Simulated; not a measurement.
# C3H7GeN3: results and run times by method

C3H7GeN3 (SMILES [GeH3][CH2]c1ncn[nH]1) has 14 atoms, and is taken here as neutral and with spin multiplicity 1. A run at the CCSD(T)/def2-SVP level (151 basis functions) took 45 s, on 4 threads of an Arm Neoverse V1.

Neighbour distances include: Ge–C 1.97 Å, N–N 1.34 Å, C–N 1.32 to 1.36 Å, C–C 1.48 Å. Single points, computed with an electronic-structure code. Each run used 4 threads of an Arm Neoverse V1.
- MP2 (def2-TZVPP, 332 functions; 15 frozen orbitals): 11 s; energy −2357.82726 hartree, correlation energy −1.34914 hartree
- CCSD(T) (def2-SVP, 151 functions; 15 frozen orbitals): 45 s; energy −2357.09818 hartree, correlation energy −1.20204 hartree

No cost ratio is given, since the runs differ in settings.

Another geometry was used too. Neighbour distances include: Ge–C 1.98 Å, N–N 1.35 Å, C–N 1.31 to 1.35 Å, C–C 1.47 Å. Single point, computed with an electronic-structure code. Settings: def2-SVP (151 functions); no search from other starts. r²SCAN-D4 took 2.7 s on 4 threads of an Arm Neoverse V1. Result: energy −2359.13833 hartree.

The CCSD(T)/def2-SVP run was launched with `dft run input.yaml --threads 4 --pin off --max-ram 7830MiB --events-out events.jsonl --progress --plain --runs-dir runs`.

Times are wall-clock times, each measured once on a shared host, where other jobs can slow it. The times of the program are those of a development build of December 2026. Unless noted, its times include a search for a lower state from other starts. Results belong to these settings; their convergence is not shown here.
